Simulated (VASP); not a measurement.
# Timings for CoZn: LDA, r²SCAN and more

The system is a crystal of composition CoZn. A relaxation of cell and atoms at the r²SCAN level (2 atoms, 18×18×10 k mesh) took 47 min in VASP, with 1 MPI rank on an Intel Xeon (Emerald Rapids).

Starting cell: 2 atoms, space group P-6m2, edges of 2.607, 2.607 and 4.172 Å, angles of 90°, 90° and 120°, 12.28 Å³ per atom. Relaxations of cell and atoms, run with VASP 6.6.1. Further output: populations. Settings: spin-polarised.
- LDA (plane waves to 600 eV with PAW (Co, Zn); 10×10×6 mesh): 2.6 min with 1 MPI rank on an Intel Xeon; relaxed volume 10.98 Å³/atom, no gap, net moment 0.12 μB
- PBEsol (plane waves to 600 eV with PAW (Co, Zn); 19×19×11 mesh): 7.8 min with 1 MPI rank on an Intel Xeon; relaxed volume 11.61 Å³/atom, no gap, net moment 1.24 μB
- r²SCAN (plane waves to 660 eV with PAW (Co, Zn); 18×18×10 mesh): 47 min with 1 MPI rank on an Intel Xeon (Emerald Rapids); relaxed volume 12.08 Å³/atom, no gap, net moment 1.73 μB

No ratio to LDA is drawn for r²SCAN, since the runs differ in hardware and settings. The time of r²SCAN includes a first relaxation with PBE, which took 8.8 min.

Each step of the r²SCAN run was launched with `mpirun -np 1 vasp_std > vasp.out`.

Each time is the wall time of a single run on a host shared with other jobs, which makes it rough. Results belong to these settings; their convergence is not shown here.
